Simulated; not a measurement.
# What PBE and CCSD(T) cost for Zr2S4

Zr2S4 has 6 atoms, and is taken here with a charge of +1 and with spin multiplicity 2. A run at the CCSD(T)/def2-SVP level (134 basis functions) needed 74 s, on 4 threads of an Intel Xeon Platinum 8488C (Sapphire Rapids), building on an earlier run.

Neighbour distances: Zr–Zr 2.89 Å, Zr–S 2.23 to 2.57 Å. Single points, computed with an electronic-structure code. Settings: unrestricted; no search from other starts; core potential. Each run used 4 threads of an Intel Xeon Platinum 8488C (Sapphire Rapids).
- PBE-D4 (def2-TZVP, 228 functions; started from an earlier run): 31 s; energy −1686.30131 hartree
- r²SCAN-D4 (def2-TZVP, 228 functions; started from an earlier run): 2.2 min; energy −1686.87308 hartree
- PBE0-D4 (def2-TZVP, 228 functions): 15 s; energy −1686.34671 hartree
- CCSD(T) (def2-SVP, 134 functions; 20 frozen orbitals; started from an earlier run): 74 s; energy −1683.71852 hartree, correlation energy −1.08302 hartree

No ratio to PBE-D4/def2-TZVP is drawn for r²SCAN-D4/def2-TZVP, PBE0-D4/def2-TZVP or CCSD(T)/def2-SVP, because of different settings or a start from an earlier run. ⟨S²⟩ of the unrestricted determinant reaches 0.98, against 0.75 for a pure spin state.

The CCSD(T)/def2-SVP run was launched with `dft run in.yaml --threads 4 --pin off --events-out ev --progress --plain --max-ram 4787MiB`.

Times are wall-clock times, each measured once on a shared host, where other jobs can slow it. The program was a development build of December 2026, and later builds may differ in speed. The results hold for the settings shown, and need not be converged.
